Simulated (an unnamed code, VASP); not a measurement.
# What r²SCAN cost for CaC2

The system is a crystal of composition CaC2. A relaxation of cell and atoms at the r²SCAN+rVV10 level (3 atoms, 12×12×6 k mesh) finished in 34 s in the unnamed code, on 2 threads of an Intel Xeon Platinum 8259CL (Cascade Lake).

Starting cell: 3 atoms, space group P-6m2, edges of 3.651, 3.651 and 4.330 Å, angles of 90°, 90° and 120°, 16.67 Å³ per atom. Relaxation of cell and atoms, computed with the unnamed code. Settings: plane waves to 500 eV with PAW; a 12×12×6 k mesh; no spin polarisation. r²SCAN+rVV10 took 34 s on 2 threads of an Intel Xeon Platinum 8259CL (Cascade Lake). Result: relaxed volume 16.91 Å³/atom, gap 2.36 eV.

Starting cell: 3 atoms, space group P-6m2, edges of 3.707, 3.707 and 4.359 Å, angles of 90°, 90° and 120°, 17.29 Å³ per atom. Relaxation of cell and atoms, run with VASP 6.6.1. Settings: plane waves to 600 eV with PAW (C, Ca_sv); an 8×8×6 k mesh; no spin polarisation; PBE. Result: relaxed volume 17.30 Å³/atom, gap 2.08 eV.

The r²SCAN+rVV10 run was launched with `dft run input.yaml --threads 2 --pin off --max-ram 2211MiB --backend cpu --events-out ev --progress --plain --runs-dir out`.

Each time is the wall time of a single run on a shared host, where other jobs can slow it. The times of the unnamed code are those of a development build of December 2026. Gaps are read on the k mesh, which can miss the band edges. Results belong to these settings; their convergence is not shown here.
